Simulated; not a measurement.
# How long does r²SCAN take for GaP2H2O?

GaP2H2O has 6 atoms, and is taken here as neutral and with spin multiplicity 2. A run at the r²SCAN-D4/def2-SVP level (92 basis functions) needed 14 s, on 2 threads of an Intel Xeon Platinum 8259CL (Cascade Lake).

Neighbour distances include: Ga–P 2.60 to 2.83 Å, Ga–O 2.10 Å, P–P 2.09 Å, P–O 1.53 Å. Single points, run with an electronic-structure code. Settings: unrestricted. Hardware for each run: 2 threads of an Intel Xeon Platinum 8259CL (Cascade Lake).

| Method | Basis | Energy (hartree) | Wall time | Notes |
| --- | --- | --- | --- | --- |
| r²SCAN-D4 | def2-SVP (92 functions) | −2683.36805 | 14 s | no search from other starts |
| HF | STO-3G (43 functions) | −2649.76416 | 13 s |  |

No cost ratio is given, since the runs differ in settings. ⟨S²⟩ of the unrestricted determinant reaches 1.73, against 0.75 for a pure spin state.

The r²SCAN-D4/def2-SVP run was launched with `dft run input.yaml --threads 2 --pin off --max-ram 4350MiB --events-out events.jsonl --progress --plain --runs-dir runs`.

Each time is the wall time of a single run on a shared host, where other jobs can slow it. The times of the program are those of a development build of December 2026. Unless noted, its times include a search for a lower state from other starts. Results belong to these settings; their convergence is not shown here.
